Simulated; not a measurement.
# How long does PBE0 take for CH5ClN2Si?

CH5ClN2Si has 10 atoms, and is taken here with a charge of +1 and with spin multiplicity 2. A run at the PBE0-D4/def2-TZVP level (197 basis functions) needed 12 s, on 4 threads of an AMD EPYC 7B13 (Zen 3). Every run below took under a minute.

Neighbour distances include: C–Cl 1.80 Å, Si–N 1.72 Å, C–N 1.24 to 1.34 Å, Si–H 1.48 to 1.49 Å. Single point, run with an electronic-structure code. Settings: def2-TZVP (197 functions); unrestricted; scalar-relativistic. PBE0-D4 took 12 s on 4 threads of an AMD EPYC 7B13 (Zen 3). Result: energy −901.48946 hartree.

Another geometry was used too. Neighbour distances include: C–Cl 1.64 Å, Si–N 1.78 Å, C–N 1.33 to 1.36 Å, Si–H 1.41 to 1.49 Å. The geometry need not be a minimum. Single point with forces, computed with an electronic-structure code. Settings: def2-SVP (103 functions); unrestricted. PBE took 3.4 s on 4 threads of an AMD EPYC 7B13 (Zen 3). Result: energy −899.08649 hartree.

The PBE0-D4/def2-TZVP run was launched with `dft run in.yaml --threads 4 --pin off --events-out ev --progress --plain --max-ram 10444MiB`.

Times are wall-clock times, each measured once on a host shared with other jobs, which makes it rough. The times of the program are those of a development build of December 2026. Unless noted, its times include a search for a lower state from other starts. The results hold for the settings shown, and need not be converged.
